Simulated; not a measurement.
What HF and r²SCAN cost for CH5GeNZn

CH5GeNZn has 9 atoms, and is taken here as neutral and with spin multiplicity 1. A run at the r²SCAN-D4/def2-SVP level (116 basis functions) took 1.6 s, on 2 threads of an Intel Xeon 6975P-C (Granite Rapids). Every run below took under ten seconds.

Neighbour distances include: Zn–Ge 2.44 Å, Ge–N 1.86 Å, C–N 1.25 Å, Ge–H 1.63 Å. No bond of normal length joins CH3GeNZn, H and H, which come within 0.82 Å. Single points, computed with an electronic-structure code. Each run used 2 threads of an Intel Xeon 6975P-C (Granite Rapids).

Method     Basis                     Energy (hartree)  HOMO–LUMO gap (eV)  Wall time  Notes
r²SCAN-D4  def2-SVP (116 functions)  −3951.50146       1.84                1.6 s      no search from other starts
HF         STO-3G (51 functions)     −3902.91172       –                   1.5 s

No ratio is drawn from the two times, since the runs differ in settings.

The r²SCAN-D4/def2-SVP run was launched with:
    dft run input.yaml --threads 2 --pin off --max-ram 4350MiB --events-out events.jsonl --progress --plain --runs-dir runs

Each time is the wall time of a single run on a host shared with other jobs, which makes it rough. The times of the program are those of a development build of December 2026. Unless noted, its times include a search for a lower state from other starts. Results belong to these settings; their convergence is not shown here.
